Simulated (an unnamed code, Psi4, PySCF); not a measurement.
What CCSD(T) cost for SiH2S2F2

SiH2S2F2 (SMILES F[Si](F)(S)S) has 7 atoms, and is taken here as neutral and with spin multiplicity 1. A run at the CCSD(T)/def2-TZVPP level (216 basis functions) needed 64 s in the unnamed code, on 4 threads of an Arm Neoverse V2.

Neighbour distances: Si–S 2.10 Å, Si–F 1.58 Å, S–H 1.34 to 1.35 Å. Single points, computed with the unnamed code. Each run used 4 threads of an Arm Neoverse V2.

Method     Basis                       Energy (hartree)  Correlation energy (hartree)  HOMO–LUMO gap (eV)  Dipole (D)  Wall time  Notes
BLYP-D4    def2-TZVPP (216 functions)  −1287.09168       –                             5.86                –           1.4 s
revPBE-D4  def2-TZVPP (216 functions)  −1286.83737       –                             5.98                –           1.4 s
B97M-V     def2-TZVPP (216 functions)  −1286.75433       –                             6.57                –           6.5 s
r²SCAN-D4  def2-TZVPP (216 functions)  −1286.94500       –                             6.57                1.52        3.4 s      also forces
HSE06-D4   def2-TZVPP (216 functions)  −1286.48798       –                             7.42                –           2.3 s
LC-ωPBE    def2-TZVPP (216 functions)  −1286.67191       –                             13.31               –           1.8 s
PBE0-D4    def2-TZVPP (216 functions)  −1286.51742       –                             8.20                –           2.0 s
B2PLYP     def2-TZVPP (216 functions)  −1286.62542       –                             –                   –           3.5 s      17 frozen orbitals
MP2        def2-QZVPP (384 functions)  −1285.47348       −1.05469                      –                   –           10 s       17 frozen orbitals
RPA@PBE    def2-TZVPP (216 functions)  −1285.83191       −1.52368                      –                   –           2.8 s      17 frozen orbitals
CCSD(T)    def2-TZVPP (216 functions)  −1285.41534       −1.03813                      –                   –           64 s       17 frozen orbitals

On like hardware and at like settings, B2PLYP/def2-TZVPP took about 2.5 times as long as BLYP-D4/def2-TZVPP, RPA@PBE/def2-TZVPP about 2.0 times and CCSD(T)/def2-TZVPP about 46 times. No ratio to BLYP-D4/def2-TZVPP is drawn for r²SCAN-D4/def2-TZVPP or MP2/def2-QZVPP, since the runs differ in settings.

Another geometry was used too. Neighbour distances: Si–S 2.10 Å, Si–F 1.58 Å, S–H 1.34 Å. Single points, computed with PySCF 2.14.0. Settings: def2-TZVPP (216 functions). Each one ran with 1 thread of an Intel Xeon 6975P-C (Granite Rapids).

Method     Energy (hartree)  Correlation energy (hartree)  HOMO–LUMO gap (eV)  Dipole (D)  Notes
PBE-D4     −1286.42606       –                             5.62                2.01        density fitting with def2-universal-jkfit
r²SCAN-D4  −1286.94561       –                             6.20                2.05        density fitting with def2-universal-jkfit
ωB97M-V    −1286.99553       –                             11.97               2.06        density fitting with def2-universal-jkfit
B2PLYP     −1286.62580       –                             –                   –           17 frozen orbitals
MP2        −1285.34134       −0.96374                      –                   –           17 frozen orbitals

No ratio to PBE-D4 is drawn for the higher levels, since the runs differ in settings.

Neighbour distances at the start: Si–S 2.11 to 2.13 Å, Si–F 1.59 to 1.60 Å, S–H 1.33 Å. Geometry optimisation, computed with the unnamed code. Settings: def2-TZVP (185 functions). PBE0-D4 took 19 s on one NVIDIA H100 GPU and 2 threads of an AMD EPYC 7R13 (Zen 3). Result: energy −1286.51597 hartree, dipole 1.59 D.

Neighbour distances: Si–S 2.10 Å, Si–F 1.58 Å, S–H 1.34 to 1.35 Å. Single points, run with Psi4 1.11. Settings: density fitting. Each one ran with 2 threads of an AMD EPYC 7R43 (Zen 3).

Method     Basis                       Energy (hartree)  Correlation energy (hartree)  HOMO–LUMO gap (eV)  Dipole (D)  Notes
PBE-D4     def2-TZVPP (216 functions)  −1286.42564       –                             5.96                1.48
r²SCAN-D4  def2-TZVPP (216 functions)  −1286.94510       –                             6.58                1.52
B3LYP-D4   def2-TZVPP (216 functions)  −1287.16442       –                             7.66                1.54
MP2        def2-QZVPP (384 functions)  −1285.47286       −1.05428                      –                   –           17 frozen orbitals; density fitting for correlation
CCSD(T)    def2-TZVPP (216 functions)  −1285.41627       −1.03921                      –                   –           17 frozen orbitals; density fitting for correlation

No ratio to PBE-D4/def2-TZVPP is drawn for the higher levels, since the runs differ in settings.

The CCSD(T)/def2-TZVPP (unnamed code) run was launched with:
    dft run in.yaml --threads 4 --pin off --events-out ev --progress --plain --max-ram 10444MiB

Each time is the wall time of a single run on a host shared with other jobs, which makes it rough. Other jobs may have used the GPU too. The unnamed code was a development build of December 2026, and later builds may differ in speed. Unless noted, its times include a search for a lower state from other starts. Results belong to these settings; their convergence is not shown here.
